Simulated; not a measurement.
# The cost of calculations on CH2CaMgSi

CH2CaMgSi has 6 atoms, and is taken here as neutral and with spin multiplicity 1. A run at the r²SCAN-D4/def2-SVP level (84 basis functions) needed 2.9 s, on 1 thread of an Intel Xeon Platinum 8375C (Ice Lake). Every run below took under ten seconds.

Neighbour distances: Ca–Si 2.80 Å, Si–C 1.75 Å, Mg–C 2.15 Å, C–H 1.09 Å. No bond of normal length joins CHCaMgSi and H, which come within 2.38 Å. Single points, run with an electronic-structure code. Hardware for each run: 1 thread of an Intel Xeon Platinum 8375C (Ice Lake).

| Method | Basis | Energy (hartree) | Wall time | Notes |
| --- | --- | --- | --- | --- |
| r²SCAN-D4 | def2-SVP (84 functions) | −1205.94387 | 2.9 s | no search from other starts |
| HF | STO-3G (38 functions) | −1190.96846 | 0.52 s |  |

No ratio is drawn from the two times, since the runs differ in settings.

The r²SCAN-D4/def2-SVP run was launched with `dft run input.yaml --threads 1 --pin off --max-ram 2610MiB --events-out events.jsonl --progress --plain --runs-dir runs`.

Times are wall-clock times, each measured once on a host shared with other jobs, which makes it rough. The times of the program are those of a development build of December 2026. Unless noted, its times include a search for a lower state from other starts. The results hold for the settings shown, and need not be converged.
